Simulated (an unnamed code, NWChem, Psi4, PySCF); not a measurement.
# PH2O2 at 22 levels of theory: results, times and hardware

PH2O2 (SMILES O=[PH2][O-]) has 5 atoms, and is taken here with a charge of −1 and with spin multiplicity 1.

Neighbour distances: P–O 1.48 Å, P–H 1.41 Å. Single points, run with the unnamed code. Settings: STO-3G (21 functions). Each run used 1 thread of an Arm Neoverse V1.

| Method | Energy (hartree) | Correlation energy (hartree) | Wall time | Notes |
| --- | --- | --- | --- | --- |
| SVWN5 | −484.31719 | – | 0.79 s |  |
| revPBE | −486.61765 | – | 1.2 s |  |
| r²SCAN | −486.65790 | – | 2.7 s |  |
| HF | −485.39428 | – | 0.12 s |  |
| B3LYP | −486.70625 | – | 1.2 s |  |
| HSE06 | −486.43828 | – | 1.5 s |  |
| PBE0 | −486.45042 | – | 1.2 s |  |
| B2PLYP | −486.34206 | – | 1.5 s | 7 frozen orbitals |
| MP2 | −485.49977 | −0.10548 | 0.14 s | 7 frozen orbitals |
| RPA@PBE | −485.59322 | −0.24917 | 1.8 s | 7 frozen orbitals |
| CCSD(T) | −485.52937 | −0.13508 | 0.20 s | 7 frozen orbitals |
| CCSDT | −485.53041 | −0.13613 | 0.38 s | 7 frozen orbitals |
| CCSDT(Q) | −485.53050 | −0.13621 | 0.42 s | 7 frozen orbitals |
| CCSDTQ | −485.53033 | −0.13605 | 9.9 s | 7 frozen orbitals |
| full CI | −485.53015 | – | 3.6 s | 7 frozen orbitals |

With matching settings and hardware, B2PLYP took about 1.3 times as long as revPBE, RPA@PBE about 1.5 times and full CI about 3.0 times. No ratio to revPBE is drawn for some of the others, because of different settings or a very short run. CCSDTQ lies 0.96 millihartree below CCSD(T).

The geometry is the same as above. Single points, run with PySCF 2.14.0. Settings: STO-3G (21 functions). Each one ran with 1 thread of an Arm Neoverse V1.

| Method | Energy (hartree) | Correlation energy (hartree) | HOMO–LUMO gap (eV) | Notes |
| --- | --- | --- | --- | --- |
| PBE | −486.39028 | – | 7.57 |  |
| r²SCAN | −486.65791 | – | 8.31 |  |
| PBE0 | −486.45042 | – | 10.55 |  |
| B2PLYP | −486.34206 | – | – | 7 frozen orbitals |
| MP2 | −485.49977 | −0.10548 | – | 7 frozen orbitals |
| CISD | −485.51619 | −0.12190 | – | 7 frozen orbitals |
| CCSD(T) | −485.52937 | −0.13508 | – | 7 frozen orbitals |
| CCSDT(Q) | −485.53050 | −0.13621 | – | 7 frozen orbitals |

The highest filled level lies above zero in at least one run, where the extra charge is then held only by the finite basis. CCSDT(Q) lies 1.13 millihartree below CCSD(T).

The geometry is the same as above. Single points, run with Psi4 1.11.

| Method | Basis | Energy (hartree) | Correlation energy (hartree) | HOMO–LUMO gap (eV) | Hardware | Notes |
| --- | --- | --- | --- | --- | --- | --- |
| BP86 | 6-31G (35 functions) | −492.88489 | – | 7.26 | 1 thread, AMD EPYC 7B13 (Zen 3) |  |
| TPSS | 6-311G** (74 functions) | −493.16239 | – | 6.55 | 1 thread, AMD EPYC 7R43 (Zen 3) |  |
| HF | def2-SVP (56 functions) | −491.43243 | – | 15.80 | 1 thread, Intel Xeon Platinum 8488C (Sapphire Rapids) | also forces |
| PBE0 | def2-SVP (56 functions) | −492.53607 | – | 8.79 | 1 thread, AMD EPYC 7R43 (Zen 3) | also forces |
| MP4 | cc-pV(D+d)Z (61 functions) | −492.27333 | −0.58637 | – | 1 thread, AMD EPYC 7R43 (Zen 3) | 1 frozen orbital |
| CCSD(T) | def2-SVPD (86 functions) | −492.03587 | −0.56437 | – | 1 thread, Intel Xeon 6975P-C (Granite Rapids) | 7 frozen orbitals |

No ratio to BP86/6-31G is drawn for the higher levels, since the runs differ in hardware and settings. The highest filled level lies above zero in at least one run, where the extra charge is then held only by the finite basis.

The geometry is the same as above. Single points, run with NWChem 7.3.0.

| Method | Basis | Energy (hartree) | Correlation energy (hartree) | HOMO–LUMO gap (eV) | Hardware | Notes |
| --- | --- | --- | --- | --- | --- | --- |
| BP86 | 6-31G (35 functions) | −492.88490 | – | 7.26 | 1 thread, Intel Xeon Platinum 8259CL (Cascade Lake) | also forces |
| MN15-L | MINI (21 functions) | −489.22696 | – | 9.44 | 1 thread, AMD EPYC 7R43 (Zen 3) |  |
| M06-2X | 6-31G (35 functions) | −492.74861 | – | 11.78 | 1 thread, Intel Xeon Platinum 8259CL (Cascade Lake) | also forces |
| CCSD(T) | 6-31G (35 functions) | −491.74844 | −0.33440 | – | 1 thread, Intel Xeon Platinum 8259CL (Cascade Lake) | 7 frozen orbitals |

The highest filled level lies above zero in at least one run, where the extra charge is then held only by the finite basis.

The CCSD(T)/def2-SVPD run was launched with `psi4 -i input.in -o input.out -n 1`.

Times are wall-clock times, each measured once on a shared host, where other jobs can slow it. The unnamed code was a development build of December 2026, and later builds may differ in speed. Unless noted, its times include a search for a lower state from other starts. Results belong to these settings; their convergence is not shown here.
